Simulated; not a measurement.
# Timings for CF3Si: PBE, CCSD(T) and more

CF3Si has 5 atoms, and is taken here with a charge of +1 and with spin multiplicity 1. A run at the CCSD(T)/def2-TZVPP level (166 basis functions) took 34 s, on 2 threads of an Intel Xeon Platinum 8259CL (Cascade Lake). Every run below took under a minute.

Neighbour distances: Si–F 1.57 Å, Si–C 2.24 Å, C–F 1.25 Å. Single points, run with an electronic-structure code. Settings: def2-TZVPP (166 functions). Hardware for each run: 2 threads of an Intel Xeon Platinum 8259CL (Cascade Lake).
- PBE-D4: 1.5 s; energy −626.48220 hartree
- r²SCAN-D4: 2.8 s; energy −626.77292 hartree
- B3LYP-D4: 2.4 s; energy −626.96979 hartree
- PBE0-D4: 2.2 s; energy −626.49542 hartree, HOMO–LUMO gap 5.25 eV
- ωB97M-V: 5.5 s; energy −626.86231 hartree
- CCSD(T) (9 frozen orbitals): 34 s; energy −625.97385 hartree, correlation energy −1.00658 hartree

With matching settings and hardware, r²SCAN-D4 took about 1.8 times as long as PBE-D4, ωB97M-V about 3.7 times and CCSD(T) about 23 times.

The CCSD(T) run was launched with `dft run in.yaml --threads 2 --pin off --events-out ev --progress --plain --max-ram 4352MiB`.

Each time is the wall time of a single run on a shared host, where other jobs can slow it. The program was a development build of December 2026, and later builds may differ in speed. Unless noted, its times include a search for a lower state from other starts. The results hold for the settings shown, and need not be converged.
